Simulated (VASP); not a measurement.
Timings for PuRh2: PBE and r²SCAN

The system is a crystal of composition PuRh2. A run at the r²SCAN level (6 atoms, 8×8×8 k mesh) took 19 min in VASP, with 4 MPI ranks on an Intel Xeon Platinum 8488C (Sapphire Rapids).

Cell: 6 atoms, space group Fd-3m, edges of 5.327 Å, angles of 60°, 17.81 Å³ per atom. Single points with populations and fields on a grid, run with VASP 6.6.1. Settings: an 8×8×8 k mesh; spin-polarised.

Method  Basis                    Gap (eV)  Pressure (GPa)  Net moment (μB)  Wall time  Hardware
PBE     PAW (Pu, Rh_pv), 500 eV  none      −6.8            0.00             17 min     1 MPI rank, AMD EPYC 9R14 (Zen 4)
r²SCAN  PAW (Pu, Rh_pv), 800 eV  none      −2.3            9.49             19 min     4 MPI ranks, Intel Xeon Platinum 8488C (Sapphire Rapids)

No ratio is drawn from the two times, since the runs differ in hardware and settings. The time of r²SCAN includes a first step with PBE, which took 4.9 min. A busy host probably lengthened the run of r²SCAN.

Each step of the r²SCAN run was launched with:
    mpirun -np 4 vasp_std > vasp.out

Each time is the wall time of a single run on a host shared with other jobs, which makes it rough. Some runs may not have reached the lowest state. Results belong to these settings; their convergence is not shown here.
